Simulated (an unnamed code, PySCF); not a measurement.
# C5H3FO: results and run times by method

C5H3FO (SMILES C#CCC(F)=C=O) has 10 atoms, and is taken here as neutral and with spin multiplicity 1.

Neighbour distances: C–F 1.36 Å, C–O 1.16 Å, C–C 1.20 to 1.51 Å, C–H 1.05 to 1.09 Å. Single points, computed with the unnamed code. Hardware for each run: 2 threads of an Intel Xeon at 2.7 GHz.
- r²SCAN-D4 (def2-SVP, 113 functions; no search from other starts): 1.4 s; energy −366.78791 hartree
- HF (STO-3G, 38 functions): 0.26 s; energy −360.46708 hartree

No cost ratio is given, since the runs differ in settings.

Another geometry was used too. Neighbour distances: C–F 1.36 Å, C–O 1.17 Å, C–C 1.20 to 1.51 Å, C–H 1.05 to 1.09 Å. NMR calculation with field gradients, a triplet excitation and fields on a grid, computed with PySCF 2.14.0 (with in-house routines). Settings: pcSseg-1 (134 functions); density fitting; PBE0. Result: mean C shielding 74.4 ppm, mean H shielding 28.80 ppm, HOMO–LUMO gap 4.74 eV.

The r²SCAN-D4/def2-SVP run was launched with `dft run input.yaml --threads 2 --pin off --max-ram 4350MiB --events-out events.jsonl --progress --plain --runs-dir runs`.

Times are wall-clock times, each measured once on a host shared with other jobs, which makes it rough. The unnamed code was a development build of December 2026, and later builds may differ in speed. Unless noted, its times include a search for a lower state from other starts. The results hold for the settings shown, and need not be converged.
